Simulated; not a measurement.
# CHNTe: results and run times by method

CHNTe has 4 atoms, and is taken here as neutral and with spin multiplicity 1. A geometry optimisation at the PBE0-D4/def2-TZVP level (118 basis functions) finished in 38 s, on 2 threads of an Arm Neoverse V2. Every run below took under a minute.

Neighbour distances at the start: N–Te 1.91 Å, C–Te 2.03 Å, Te–H 1.78 Å. Geometry optimisation, computed with an electronic-structure code. Settings: def2-TZVP (118 functions); core potential. PBE0-D4 took 38 s on 2 threads of an Arm Neoverse V2. Result: energy −361.13815 hartree, dipole 3.25 D.

Neighbour distances at the start: N–Te 2.09 Å, C–Te 2.03 Å, Te–H 1.66 Å. Geometry optimisation, run with an electronic-structure code. Settings: def2-SVP (59 functions); core potential. PBE-D4 took 7.0 s on 2 threads of an Arm Neoverse V2. Result: energy −360.89969 hartree, dipole 3.39 D.

The PBE0-D4/def2-TZVP run was launched with `dft run in.yaml --threads 2 --pin off --events-out ev --progress --plain --max-ram 4352MiB`.

Each time is the wall time of a single run on a host shared with other jobs, which makes it rough. The times of the program are those of a development build of December 2026. Unless noted, its times include a search for a lower state from other starts. Results belong to these settings; their convergence is not shown here.
